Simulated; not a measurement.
# Timings for C2H6Cl2SSi2: PBE, CCSD(T) and more

C2H6Cl2SSi2 (SMILES C=C[SiH](Cl)S[SiH2]Cl) has 13 atoms, and is taken here as neutral and with spin multiplicity 1. A run at the CCSD(T)/def2-TZVPP level (356 basis functions) needed 9.0 s, on one NVIDIA H100 GPU and 2 threads of an AMD EPYC 7R13 (Zen 3). Every run below took under ten seconds.

Neighbour distances include: Si–Cl 2.05 Å, Si–S 2.12 to 2.14 Å, Si–C 1.85 Å, C–C 1.33 Å. Single points, run with an electronic-structure code. Each one ran with one NVIDIA H100 GPU and 2 threads of an AMD EPYC 7R13 (Zen 3).

| Method | Basis | Energy (hartree) | Correlation energy (hartree) | HOMO–LUMO gap (eV) | Dipole (D) | Wall time | Notes |
| --- | --- | --- | --- | --- | --- | --- | --- |
| PBE-D4 | def2-TZVPP (356 functions) | −1976.69491 | – | 4.64 | 2.20 | 3.2 s | also forces |
| r²SCAN-D4 | def2-TZVPP (356 functions) | −1977.45616 | – | 5.11 | 2.31 | 3.2 s | also forces |
| B3LYP-D4 | def2-TZVPP (356 functions) | −1977.75341 | – | 6.34 | 2.32 | 3.1 s | also forces |
| PBE0-D4 | def2-TZVPP (356 functions) | −1976.87026 | – | 6.79 | – | 3.3 s |  |
| ωB97X-V | def2-TZVPP (356 functions) | −1977.32898 | – | 11.29 | – | 3.2 s |  |
| B2PLYP | def2-TZVPP (356 functions) | −1976.93502 | – | – | – | 3.2 s | 27 frozen orbitals |
| MP2 | def2-QZVPP (644 functions) | −1975.13649 | −1.21083 | – | – | 6.5 s | 27 frozen orbitals |
| CCSD(T) | def2-TZVPP (356 functions) | −1975.12048 | −1.25261 | – | – | 9.0 s | 27 frozen orbitals |

No ratio to PBE-D4/def2-TZVPP is drawn for the higher levels, because of different settings or a GPU on a shared host.

The CCSD(T)/def2-TZVPP run was launched with `dft run in.yaml --threads 2 --pin off --events-out ev --progress --plain --max-ram 32768MiB --backend cuda --devices 0, --max-vram 18GiB`.

Times are wall-clock times, each measured once on a shared host, where other jobs can slow it. Other jobs may have used the GPU too. The program was a development build of December 2026, and later builds may differ in speed. Unless noted, its times include a search for a lower state from other starts. The results hold for the settings shown, and need not be converged.
